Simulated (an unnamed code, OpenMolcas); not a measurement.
# C8H10 at 2 levels of theory: results, times and hardware

C8H10 (SMILES Cc1ccc(C)cc1) has 18 atoms, and is taken here as neutral and with spin multiplicity 3, which need not be its ground state. A run at the B3LYP-D4/def2-TZVP level (308 basis functions) took 70 s in the unnamed code, on 4 threads of an Intel Xeon at 2.7 GHz.

Neighbour distances: C–C 1.39 to 1.50 Å, C–H 1.08 to 1.09 Å. Single point with forces, run with the unnamed code. Settings: def2-TZVP (308 functions); unrestricted. B3LYP-D4 took 70 s on 4 threads of an Intel Xeon at 2.7 GHz. Result: energy −310.87317 hartree.

Another geometry was used too. Neighbour distances: C–C 1.38 to 1.50 Å, C–H 1.08 to 1.09 Å. Single point, computed with OpenMolcas 26.06. Settings: ANO-S-VDZP (162 functions); unrestricted; RICD fitting; RPBE. Result: energy −310.78866 hartree.

The B3LYP-D4/def2-TZVP run was launched with `dft run input.yaml --threads 4 --pin off --max-ram 11264MiB --backend cpu --events-out ev --progress --plain --runs-dir out`.

Times are wall-clock times, each measured once on a host shared with other jobs, which makes it rough. The times of the unnamed code are those of a development build of December 2026. Unless noted, its times include a search for a lower state from other starts. Results belong to these settings; their convergence is not shown here.
